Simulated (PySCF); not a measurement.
# C6H4FN3 at 2 levels of theory: results, times and hardware

C6H4FN3 (SMILES Cc1ncnc(C#N)c1F) has 14 atoms, and is taken here as neutral and with spin multiplicity 1. A run at the B3LYP/def2-SVP level (160 basis functions) finished in 17 s in PySCF, on 1 thread of an Arm Neoverse N1. Every run below took under a minute.

Neighbour distances: C–F 1.34 Å, C–N 1.14 to 1.33 Å, C–C 1.39 to 1.49 Å, C–H 1.08 to 1.09 Å. Single point, computed with PySCF 2.14.0 (with in-house routines). Settings: def2-SVP (160 functions); density fitting; continuum solvent, tetrahydrofuran. B3LYP took 17 s on 1 thread of an Arm Neoverse N1. Result: energy −494.74933 hartree, HOMO–LUMO gap 5.18 eV, dipole 4.93 D.

The geometry is the same as above. NMR calculation, computed with PySCF 2.14.0 (with in-house routines). Settings: pcSseg-1 (190 functions); density fitting; continuum solvent, tetrahydrofuran. KT2 took 34 s on 1 thread of an Arm Neoverse N1. Result: mean C shielding 65.9 ppm, mean H shielding 27.16 ppm, HOMO–LUMO gap 3.43 eV.

Times are wall-clock times, each measured once on a shared host, where other jobs can slow it. Results belong to these settings; their convergence is not shown here.
